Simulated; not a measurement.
# The cost of calculations on ZrH3O2Cl2F

ZrH3O2Cl2F has 9 atoms, and is taken here as neutral and with spin multiplicity 1. A geometry optimisation at the B3LYP-D4/def2-SVP level (124 basis functions) took 29 s, on 4 threads of an Arm Neoverse V2. Every run below took under five minutes.

Neighbour distances at the start: Zr–Cl 2.36 to 2.49 Å, Zr–F 1.90 Å, Zr–O 1.89 Å, O–H 0.96 to 0.99 Å. No bond of normal length joins ZrHOCl2F and H2O, which come within 2.57 Å. Geometry optimisation, run with an electronic-structure code. Settings: def2-SVP (124 functions); core potential. B3LYP-D4 took 29 s on 4 threads of an Arm Neoverse V2. Result: energy −1219.46717 hartree, dipole 2.51 D.

Neighbour distances at the start: Zr–Cl 2.35 to 2.36 Å, Zr–F 1.95 Å, Zr–O 1.89 Å, O–H 0.96 to 0.99 Å. No bond of normal length joins ZrHOCl2F and H2O, which come within 2.12 Å. Geometry optimisation, run with an electronic-structure code. Settings: def2-SVP (124 functions); core potential. r²SCAN-D4 took 62 s on 4 threads of an Arm Neoverse V2. Result: energy −1219.26854 hartree, dipole 5.21 D.

The B3LYP-D4 run was launched with `dft run input.yaml --threads 4 --pin off --max-ram 5120MiB --backend cpu --events-out ev --progress --plain --runs-dir out`.

Each time is the wall time of a single run on a shared host, where other jobs can slow it. The program was a development build of December 2026, and later builds may differ in speed. Unless noted, its times include a search for a lower state from other starts. The results hold for the settings shown, and need not be converged.
